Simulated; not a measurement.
# The cost of calculations on CH3F3GeO

CH3F3GeO (SMILES O[CH2][Ge]([F])([F])[F]) has 9 atoms, and is taken here as neutral and with spin multiplicity 1. A run at the CCSD(T)/def2-SVP level (117 basis functions) took 22 s, on 2 threads of an Arm Neoverse V2.

Neighbour distances include: Ge–F 1.72 Å, Ge–C 1.94 Å, C–O 1.39 Å, O–H 0.96 Å. Single points, run with an electronic-structure code. Hardware for each run: 2 threads of an Arm Neoverse V2.
- MP2 (def2-TZVPP, 245 functions; 14 frozen orbitals): 5.7 s; energy −2489.87028 hartree, correlation energy −1.40439 hartree
- CCSD(T) (def2-SVP, 117 functions; 14 frozen orbitals): 22 s; energy −2488.81004 hartree, correlation energy −1.14104 hartree

No cost ratio is given, since the runs differ in settings.

Another geometry was used too. Neighbour distances include: Ge–F 1.72 to 1.73 Å, Ge–C 2.01 Å, C–O 1.40 Å, O–H 0.96 Å. Single point, computed with an electronic-structure code. Settings: def2-SVP (117 functions); no search from other starts. r²SCAN-D4 took 1.9 s on 2 threads of an Arm Neoverse V2. Result: energy −2490.99054 hartree, HOMO–LUMO gap 6.45 eV.

The CCSD(T)/def2-SVP run was launched with `dft run input.yaml --threads 2 --pin off --max-ram 5220MiB --events-out events.jsonl --progress --plain --runs-dir runs`.

Times are wall-clock times, each measured once on a host shared with other jobs, which makes it rough. The times of the program are those of a development build of December 2026. Unless noted, its times include a search for a lower state from other starts. Results belong to these settings; their convergence is not shown here.
